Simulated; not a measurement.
# Timings for C2H7NOSi: PBE, CCSD(T) and more

C2H7NOSi (SMILES CC(O)=N[SiH3]) has 12 atoms, and is taken here as neutral and with spin multiplicity 1. A run at the CCSD(T)/def2-TZVPP level (264 basis functions) finished in 3.3 min, on 4 threads of an Arm Neoverse V1. Every run below took under five minutes.

Neighbour distances include: Si–N 1.71 Å, C–O 1.35 Å, C–N 1.26 Å, C–C 1.49 Å. Single points, computed with an electronic-structure code. Each one ran with 4 threads of an Arm Neoverse V1.

| Method | Basis | Energy (hartree) | Correlation energy (hartree) | HOMO–LUMO gap (eV) | Dipole (D) | Wall time | Notes |
| --- | --- | --- | --- | --- | --- | --- | --- |
| PBE-D4 | def2-TZVPP (264 functions) | −499.61012 | – | 5.00 | 1.19 | 2.7 s | also forces |
| r²SCAN-D4 | def2-TZVPP (264 functions) | −499.86733 | – | 5.53 | 1.26 | 5.5 s | also forces |
| PBE0-D4 | def2-TZVPP (264 functions) | −499.64988 | – | 7.46 | – | 3.1 s |  |
| ωB97M-V | def2-TZVPP (264 functions) | −499.89975 | – | 11.90 | 1.25 | 12 s | also forces |
| ωB97X-V | def2-TZVPP (264 functions) | −499.89570 | – | 12.17 | – | 8.0 s |  |
| B2PLYP | def2-TZVPP (264 functions) | −499.72180 | – | – | – | 6.5 s | 9 frozen orbitals |
| MP2 | def2-QZVPP (508 functions) | −499.15684 | −0.96053 | – | – | 27 s | 9 frozen orbitals |
| CCSD(T) | def2-TZVPP (264 functions) | −499.15147 | −0.97410 | – | – | 3.3 min | 9 frozen orbitals |

With matching settings and hardware, r²SCAN-D4/def2-TZVPP took about 2.1 times as long as PBE-D4/def2-TZVPP, and ωB97M-V/def2-TZVPP about 4.5 times. No ratio to PBE-D4/def2-TZVPP is drawn for the other higher levels, since the runs differ in settings.

The CCSD(T)/def2-TZVPP run was launched with `dft run in.yaml --threads 4 --pin off --events-out ev --progress --plain --max-ram 10444MiB`.

Each time is the wall time of a single run on a host shared with other jobs, which makes it rough. The program was a development build of December 2026, and later builds may differ in speed. Unless noted, its times include a search for a lower state from other starts. Results belong to these settings; their convergence is not shown here.
